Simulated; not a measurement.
# What PBE and RPA@PBE cost for Sn14H18Cl2

Sn14H18Cl2 has 34 atoms, and is taken here as neutral and with spin multiplicity 1. A run at the RPA@PBE/def2-SVP level (490 basis functions) finished in 19 s, on one NVIDIA H100 GPU and 2 threads of an AMD EPYC 7R13 (Zen 3), building on an earlier run. Every run below took under a minute.

Neighbour distances: Sn–Sn 2.80 to 2.81 Å, Sn–Cl 2.40 Å, Sn–H 1.72 to 1.73 Å. Single points, run with an electronic-structure code. Settings: def2-SVP (490 functions); no search from other starts; core potential; started from an earlier run. Hardware for each run: one NVIDIA H100 GPU and 2 threads of an AMD EPYC 7R13 (Zen 3).

| Method | Energy (hartree) | Correlation energy (hartree) | HOMO–LUMO gap (eV) | Wall time | Notes |
| --- | --- | --- | --- | --- | --- |
| PBE-D4 | −3931.09626 | – | 3.02 | 6.5 s | density fitting |
| B97M-V | −3931.22213 | – | 3.51 | 13 s | density fitting |
| r²SCAN-D4 | −3932.57256 | – | 3.41 | 11 s | density fitting; also forces |
| LC-ωPBE | −3931.66017 | – | 8.71 | 9.0 s | density fitting |
| PBE0-D4 | −3931.34249 | – | 4.65 | 12 s | density fitting; also forces |
| r²SCAN0-D4 | −3932.20297 | – | 4.85 | 8.5 s | density fitting |
| MP2 | −3918.19629 | −1.81039 | – | 15 s | 66 frozen orbitals |
| RPA@PBE | −3919.29169 | −3.17258 | – | 19 s | 66 frozen orbitals |

No ratio to PBE-D4 is drawn for the higher levels, because of different settings or a start from an earlier run.

The RPA@PBE run was launched with `dft run in.yaml --threads 2 --pin off --events-out ev --progress --plain --max-ram 32768MiB --backend cuda --devices 0, --max-vram 18GiB`.

Times are wall-clock times, each measured once on a host shared with other jobs, which makes it rough. Other jobs may have used the GPU too. The program was a development build of December 2026, and later builds may differ in speed. The results hold for the settings shown, and need not be converged.
